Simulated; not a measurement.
# What BLYP and CCSD(T) cost for TaSCl2F

TaSCl2F (SMILES [F][Ta](=[S])([Cl])[Cl]) has 5 atoms, and is taken here as neutral and with spin multiplicity 1. A run at the CCSD(T)/def2-TZVPP level (213 basis functions) took 3.7 min, on 4 threads of an Arm Neoverse N1. Every run below took under five minutes.

Neighbour distances: Ta–Cl 2.27 Å, Ta–S 2.14 Å, Ta–F 1.85 Å. Single points, computed with an electronic-structure code. Settings: core potential. Each run used 4 threads of an Arm Neoverse N1.

| Method | Basis | Energy (hartree) | Correlation energy (hartree) | HOMO–LUMO gap (eV) | Dipole (D) | Wall time | Notes |
| --- | --- | --- | --- | --- | --- | --- | --- |
| BLYP-D4 | def2-TZVPP (213 functions) | −1475.82047 | – | 3.60 | – | 3.6 s |  |
| revPBE-D4 | def2-TZVPP (213 functions) | −1475.63033 | – | 3.67 | – | 3.3 s |  |
| B97M-V | def2-TZVPP (213 functions) | −1475.45937 | – | 4.10 | – | 15 s |  |
| r²SCAN-D4 | def2-TZVPP (213 functions) | −1475.73910 | – | 4.02 | 1.42 | 9.5 s | also forces |
| HSE06-D4 | def2-TZVPP (213 functions) | −1475.25490 | – | 4.78 | – | 6.5 s |  |
| PBE0-D4 | def2-TZVPP (213 functions) | −1475.28210 | – | 5.55 | – | 5.5 s |  |
| ωB97X-V | def2-TZVPP (213 functions) | −1475.55226 | – | 9.86 | – | 15 s |  |
| PBE-QIDH | def2-TZVPP (213 functions) | −1474.92431 | – | – | – | 10 s | 16 frozen orbitals |
| MP2 | def2-QZVPP (348 functions) | −1474.09499 | −1.33648 | – | – | 19 s | 16 frozen orbitals |
| RPA@PBE | def2-TZVPP (213 functions) | −1474.45609 | −1.82537 | – | – | 8.5 s | 16 frozen orbitals |
| CCSD(T) | def2-TZVPP (213 functions) | −1473.99440 | −1.27787 | – | – | 3.7 min | 16 frozen orbitals |

On like hardware and at like settings, PBE-QIDH/def2-TZVPP took about 2.8 times as long as BLYP-D4/def2-TZVPP, RPA@PBE/def2-TZVPP about 2.4 times and CCSD(T)/def2-TZVPP about 62 times. No ratio to BLYP-D4/def2-TZVPP is drawn for r²SCAN-D4/def2-TZVPP or MP2/def2-QZVPP, since the runs differ in settings.

The CCSD(T)/def2-TZVPP run was launched with `dft run in.yaml --threads 4 --pin off --events-out ev --progress --plain --max-ram 10444MiB`.

Times are wall-clock times, each measured once on a host shared with other jobs, which makes it rough. The program was a development build of December 2026, and later builds may differ in speed. Unless noted, its times include a search for a lower state from other starts. Results belong to these settings; their convergence is not shown here.
